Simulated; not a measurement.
# How long does HSE06 take for Al49N47?

The system is a supercell of composition Al49N47 with a charge of −2 per cell. A run at the HSE06 level (96 atoms, 1×1×1 shifted k mesh) took 47 s, on 8 threads of an AMD EPYC 9R45 (Zen 5), building on an earlier run. Every run below took under a minute.

Cell: 96 atoms, edges of 10.842, 10.842 and 10.035 Å, angles of 90°, 90° and 120°, 10.64 Å³ per atom. Single points with forces, computed with an electronic-structure code. Settings: a 1×1×1 shifted k mesh; no spin polarisation. Each run used 8 threads of an AMD EPYC 9R45 (Zen 5).

| Method | Basis | Gap (eV) | Largest force (eV/Å) | Wall time | Notes |
| --- | --- | --- | --- | --- | --- |
| PBE | PAW (an earlier set), 420 eV | 2.18 | 0.017 | 2.4 s | started from an earlier run |
| r²SCAN | PAW (an earlier set), 500 eV | 2.57 | 0.164 | 5.8 s |  |
| HSE06 | PAW (an earlier set), 420 eV | 3.05 | 0.109 | 47 s | started from an earlier run; also populations and analysis of states |

No ratio to PBE is drawn for r²SCAN or HSE06, since the runs differ in settings. The gap is 0.87 eV wider with HSE06 than with PBE.

The HSE06 run was launched with `dft run input.yaml --threads 8 --pin off --max-ram 19783MiB --backend cpu --events-out ev --progress --plain --runs-dir out`.

Times are wall-clock times, each measured once on a host shared with other jobs, which makes it rough. The times of the program are those of a development build of December 2026. Gaps lie between the cell's highest filled and lowest empty level on the k mesh. The results hold for the settings shown, and need not be converged.
